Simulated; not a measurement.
# How long does r²SCAN take for Zr3Si?

The system is a crystal of composition Zr3Si. A relaxation of cell and atoms at the r²SCAN level (8 atoms, 4×4×4 k mesh) needed 58 s, on 1 thread of an Arm Neoverse V1. Every run below took under a minute.

Starting cell: 8 atoms, space group Pm-3n, edges of 5.413 Å, angles of 90°, 19.83 Å³ per atom. Relaxation of cell and atoms, computed with an electronic-structure code. Settings: plane waves to 500 eV with PAW; a 4×4×4 k mesh; no spin polarisation. r²SCAN took 58 s on 1 thread of an Arm Neoverse V1. Result: relaxed volume 20.07 Å³/atom, no gap.

Starting cell: 8 atoms, space group Pm-3n, edges of 5.417 Å, angles of 90°, 19.87 Å³ per atom. Relaxation of cell and atoms, computed with an electronic-structure code. Further output: DOS, Bader charges, populations and fields on a grid. Settings: plane waves to 420 eV with PAW; a 6×6×6 k mesh; no spin polarisation; started from an earlier run. LDA took 41 s on 2 threads of an Arm Neoverse V2. Result: relaxed volume 18.93 Å³/atom, no gap.

The r²SCAN run was launched with `dft run input.yaml --threads 1 --pin off --max-ram 2560MiB --backend cpu --events-out ev --progress --plain --runs-dir out`.

Each time is the wall time of a single run on a shared host, where other jobs can slow it. The times of the program are those of a development build of December 2026. The results hold for the settings shown, and need not be converged.
